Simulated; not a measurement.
# The cost of calculations on LuRh3B2

The system is a crystal of composition LuRh3B2. A relaxation of cell and atoms at the r²SCAN level (6 atoms, 9×9×10 k mesh) finished in 43 s, on 8 threads of an Arm Neoverse V1.

Starting cell: 6 atoms, space group P6/mmm, edges of 5.422, 5.422 and 3.129 Å, angles of 90°, 90° and 120°, 13.28 Å³ per atom. Relaxations of cell and atoms, computed with an electronic-structure code. Settings: no spin polarisation. Each one ran with 8 threads of an Arm Neoverse V1.

| Method | Basis | k mesh | Relaxed volume (Å³/atom) | Gap (eV) | Wall time | Notes |
| --- | --- | --- | --- | --- | --- | --- |
| PBE | PAW, 420 eV | 9×9×10 | 13.08 | none | 19 s | also fields on a grid |
| PBEsol | PAW, 420 eV | 6×6×6 | 12.68 | none | 8.1 s |  |
| r²SCAN | PAW, 500 eV | 9×9×10 | 12.87 | none | 43 s | also fields on a grid |

No ratio to PBE is drawn for r²SCAN, since the runs differ in settings.

The r²SCAN run was launched with `dft run input.yaml --threads 8 --pin off --max-ram 14336MiB --backend cpu --events-out ev --progress --plain --runs-dir out`.

Each time is the wall time of a single run on a shared host, where other jobs can slow it. The times of the program are those of a development build of December 2026. Results belong to these settings; their convergence is not shown here.
